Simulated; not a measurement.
# The cost of calculations on AgI

The system is a periodic cell of composition AgI. A run at the HSE06 level (64 atoms, 1×1×1 k mesh) took 65 s, on one NVIDIA H100 GPU and 11 threads of an AMD EPYC 7R13 (Zen 3). Every run below took under five minutes.

Cell: 64 atoms, space group F-43m, edges of 12.902 Å, angles of 90°, 33.55 Å³ per atom. Single points with forces, populations and analysis of states, computed with an electronic-structure code. Settings: a 1×1×1 k mesh; no spin polarisation. Hardware for each run: one NVIDIA H100 GPU and 11 threads of an AMD EPYC 7R13 (Zen 3).
- r²SCAN (plane waves to 500 eV with PAW): 7.8 s; gap 1.82 eV
- HSE06 (plane waves to 420 eV with PAW): 65 s; gap 2.50 eV

No ratio is drawn from the two times, since the runs differ in settings.

The HSE06 run was launched with `dft run in.yaml --threads 11 --pin off --max-ram 154850MiB --runs-dir r --events-out ev --progress --plain --backend cuda --devices 0, --max-vram 75GiB`.

Each time is the wall time of a single run on a shared host, where other jobs can slow it. Other jobs may have used the GPU too. The times of the program are those of a development build of December 2026. Gaps are read on the k mesh, which can miss the band edges. The results hold for the settings shown, and need not be converged.
